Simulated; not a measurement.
# AsS4 at 3 levels of theory: results, times and hardware

AsS4 has 5 atoms, and is taken here with a charge of +1 and with spin multiplicity 1. A run at the PBE0-D4/def2-TZVP level (196 basis functions) finished in 2.5 s, on 4 threads of an Intel Xeon 6975P-C (Granite Rapids). Every run below took under ten seconds.

Neighbour distances: As–S 2.27 Å, S–S 2.08 to 2.12 Å. Single points, computed with an electronic-structure code. Settings: def2-TZVP (196 functions); no search from other starts. Each one ran with 4 threads of an Intel Xeon 6975P-C (Granite Rapids).

| Method | Energy (hartree) | HOMO–LUMO gap (eV) | Wall time | Notes |
| --- | --- | --- | --- | --- |
| PBE-D4 | −3827.47971 | 0.79 | 1.2 s | started from an earlier run |
| r²SCAN-D4 | −3828.34349 | 0.91 | 2.8 s | started from an earlier run |
| PBE0-D4 | −3827.63687 | 2.39 | 2.5 s |  |

No ratio to PBE-D4 is drawn for r²SCAN-D4 or PBE0-D4, because of different settings or a start from an earlier run.

The PBE0-D4 run was launched with `dft run in.yaml --threads 4 --pin off --events-out ev --progress --plain --max-ram 4787MiB`.

Each time is the wall time of a single run on a host shared with other jobs, which makes it rough. The times of the program are those of a development build of December 2026. Results belong to these settings; their convergence is not shown here.
